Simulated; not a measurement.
# Timings for C4HMg: PBE, MP2 and more

C4HMg (SMILES C#CC#[C][Mg]) has 6 atoms, and is taken here as neutral and with spin multiplicity 2. A geometry optimisation at the MP2/def2-TZVPP level (170 basis functions) took 5.8 min, on 2 threads of an Intel Xeon at 2.5 GHz (Skylake/Cascade Lake). Every run below took under ten minutes.

Neighbour distances at the start: Mg–C 2.06 Å, C–C 1.23 to 1.37 Å, C–H 1.08 Å. Geometry optimisations, computed with an electronic-structure code. Settings: unrestricted.

| Method | Basis | Energy (hartree) | Dipole (D) | Wall time | Hardware | Notes |
| --- | --- | --- | --- | --- | --- | --- |
| PBE-D4 | def2-SVP (79 functions) | −352.45723 | 1.79 | 20 s | 2 threads, Intel Xeon at 2.5 GHz (Skylake/Cascade Lake) |  |
| r²SCAN-D4 | def2-TZVPP (170 functions) | −352.89424 | 2.06 | 2.0 min | 4 threads, AMD EPYC (Zen 3) |  |
| HF | 6-31G* (81 functions) | −351.52648 | 1.88 | 37 s | 2 threads, Intel Xeon at 2.5 GHz (Skylake/Cascade Lake) |  |
| B3LYP-D4 | def2-TZVPP (170 functions) | −353.04509 | 2.24 | 2.1 min | 4 threads, AMD EPYC (Zen 3) |  |
| PBE0-D4 | def2-TZVPP (170 functions) | −352.71545 | 2.09 | 94 s | 2 threads, Intel Xeon at 2.5 GHz (Skylake/Cascade Lake) |  |
| B2PLYP | def2-TZVPP (170 functions) | −352.81999 | – | 7.0 min | 4 threads, AMD EPYC (Zen 3) | 5 frozen orbitals |

No ratio to PBE-D4/def2-SVP is drawn for the higher levels, since the runs differ in hardware or settings. ⟨S²⟩ of the unrestricted determinant reaches 1.40, against 0.75 for a pure spin state.

Neighbour distances at the start: Mg–C 2.04 Å, C–C 1.21 to 1.36 Å, C–H 1.06 Å. Geometry optimisation, computed with an electronic-structure code. Settings: def2-TZVPP (170 functions); unrestricted. MP2 (5 frozen orbitals) took 5.8 min on 2 threads of an Intel Xeon at 2.5 GHz (Skylake/Cascade Lake). Result: energy −352.34762 hartree, correlation energy −0.75430 hartree.

The MP2/def2-TZVPP run was launched with `dft run input.yaml --threads 2 --pin off --max-ram 5120MiB --backend cpu --events-out ev --progress --plain --runs-dir out`.

Each time is the wall time of a single run on a host shared with other jobs, which makes it rough. The program was a development build of December 2026, and later builds may differ in speed. Unless noted, its times include a search for a lower state from other starts. The results hold for the settings shown, and need not be converged.
